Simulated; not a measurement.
Timings for InGa5P6: PBE, r²SCAN and more

The system is a crystal of composition InGa5P6. A run at the r²SCAN level (12 atoms, 8×8×2 k mesh) took 1.8 min, on 4 threads of an AMD EPYC 7R43 (Zen 3). Every run below took under ten minutes.

Cell: 12 atoms, space group P-4m2, edges of 3.941, 3.941 and 16.797 Å, angles of 90°, 21.74 Å³ per atom. Single points with forces and stress, run with an electronic-structure code. Settings: no spin polarisation.

Method  Basis        k mesh  Gap (eV)  Pressure (GPa)  Largest force (eV/Å)  Wall time  Hardware                                                Notes
LDA     PAW, 420 eV  8×8×2   1.02      −4.8            0.032                 8.3 min    1 thread, Intel Xeon at 2.5 GHz (Skylake/Cascade Lake)  also bands on a path, DOS, populations and fields on a grid
PBE     PAW, 420 eV  4×4×1   1.23      0.1             0.027                 2.4 s      4 threads, AMD EPYC 7R43 (Zen 3)
r²SCAN  PAW, 500 eV  8×8×2   1.72      −2.3            0.017                 1.8 min    4 threads, AMD EPYC 7R43 (Zen 3)                        also bands on a path, DOS and populations

No ratio to PBE is drawn for r²SCAN, since the runs differ in settings.

The r²SCAN run was launched with:
    dft run input.yaml --threads 4 --pin off --max-ram 8192MiB --backend cpu --events-out ev --progress --plain --runs-dir out

Times are wall-clock times, each measured once on a shared host, where other jobs can slow it. The program was a development build of December 2026, and later builds may differ in speed. Gaps are read on the k mesh, which can miss the band edges. The results hold for the settings shown, and need not be converged.
